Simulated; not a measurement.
# The cost of calculations on CH4NTe

CH4NTe (SMILES N=C[TeH2+]) has 7 atoms, and is taken here with a charge of +1 and with spin multiplicity 1. A run at the r²SCAN-D4/def2-SVP level (74 basis functions) finished in 1.9 s, on 2 threads of an Intel Xeon at 2.5 GHz (Skylake/Cascade Lake). Every run below took under ten seconds.

Neighbour distances include: C–Te 2.43 Å, C–N 1.19 Å, Te–H 1.63 Å, N–H 1.01 Å. Single points, run with an electronic-structure code. Each one ran with 2 threads of an Intel Xeon at 2.5 GHz (Skylake/Cascade Lake).
- r²SCAN-D4 (def2-SVP, 74 functions; no search from other starts; core potential): 1.9 s; energy −362.91138 hartree
- HF (STO-3G, 41 functions): 0.66 s; energy −6640.29261 hartree

No ratio is drawn from the two times, since the runs differ in settings.

The r²SCAN-D4/def2-SVP run was launched with `dft run input.yaml --threads 2 --pin off --max-ram 4350MiB --events-out events.jsonl --progress --plain --runs-dir runs`.

Times are wall-clock times, each measured once on a shared host, where other jobs can slow it. The program was a development build of December 2026, and later builds may differ in speed. Unless noted, its times include a search for a lower state from other starts. Results belong to these settings; their convergence is not shown here.
